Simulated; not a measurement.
# How long does RPA@PBE take for Zn4O4?

Zn4O4 has 8 atoms, and is taken here with a charge of −1 and with spin multiplicity 2. A run at the RPA@PBE/def2-SVPD level (228 basis functions) needed 23 s, on 4 threads of an Arm Neoverse V1, building on an earlier run.

Neighbour distances: Zn–Zn 2.53 to 2.79 Å, Zn–O 1.78 to 2.29 Å. Single points, computed with an electronic-structure code. Settings: unrestricted; no search from other starts; started from an earlier run. Each one ran with 4 threads of an Arm Neoverse V1.

| Method | Basis | Energy (hartree) | Correlation energy (hartree) | Wall time | Notes |
| --- | --- | --- | --- | --- | --- |
| PBE-D4 | def2-SVPD (228 functions) | −7416.08039 | – | 13 s |  |
| r²SCAN-D4 | def2-TZVPD (364 functions) | −7418.58966 | – | 52 s |  |
| HF | def2-TZVPD (364 functions) | −7410.85934 | – | 64 s |  |
| PBE0-D4 | def2-SVPD (228 functions) | −7416.13374 | – | 24 s |  |
| MP2 | def2-SVPD (228 functions) | −7411.67177 | −2.09993 | 32 s | 40 frozen orbitals |
| RPA@PBE | def2-SVPD (228 functions) | −7412.17932 | −2.79835 | 23 s | 40 frozen orbitals |

No ratio to PBE-D4/def2-SVPD is drawn for the higher levels, because of different settings or a start from an earlier run.

The RPA@PBE/def2-SVPD run was launched with `dft run in.yaml --threads 4 --pin off --events-out ev --progress --plain --max-ram 6963MiB`.

Times are wall-clock times, each measured once on a shared host, where other jobs can slow it. The times of the program are those of a development build of December 2026. The results hold for the settings shown, and need not be converged.
